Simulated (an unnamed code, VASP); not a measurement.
# PtSi at 4 levels of theory: results, times and hardware

The system is a crystal of composition PtSi. A run at the PBE0 level (8 atoms, 4×6×4 k mesh) finished in the unnamed code, on one NVIDIA H100 GPU and 2 threads of an AMD EPYC 7R13 (Zen 3).

Starting cell: 8 atoms, space group Pnma, edges of 5.595, 3.603 and 5.932 Å, angles of 90°, 14.95 Å³ per atom. Relaxations of cell and atoms, computed with VASP 6.6.1. Settings: no spin polarisation.

| Method | Basis | k mesh | Relaxed volume (Å³/atom) | Gap (eV) | Wall time | Hardware |
| --- | --- | --- | --- | --- | --- | --- |
| PBE | PAW (Pt, Si), 300 eV | 4×5×3 | 15.37 | none | 2.6 min | 4 MPI ranks, Intel Xeon Platinum 8375C (Ice Lake) |
| PBEsol | PAW (Pt, Si), 600 eV | 8×10×6 | 14.89 | none | 11 min | 4 MPI ranks, Intel Xeon Platinum 8259CL (Cascade Lake) |
| r²SCAN | PAW (Pt, Si), 600 eV | 8×10×6 | 15.09 | none | 54 min | 4 MPI ranks, Intel Xeon Platinum 8259CL (Cascade Lake) |

No ratio to PBE is drawn for r²SCAN, since the runs differ in hardware and settings. The cell relaxes to 15.09 Å³ per atom with r²SCAN, against 14.89 with PBEsol.

The cell is the same as at the start above. Single point with forces, stress and fields on a grid, run with the unnamed code. Settings: plane waves to 420 eV with PAW; a 4×6×4 k mesh; no spin polarisation. Result: no gap, pressure 0.0 GPa, largest force 0.726 eV/Å.

The forces show that the atoms are well away from equilibrium.

The r²SCAN run was launched with `mpirun -np 4 vasp_std > vasp.out`.

Times are wall-clock times, each measured once on a host shared with other jobs, which makes it rough. Results belong to these settings; their convergence is not shown here.
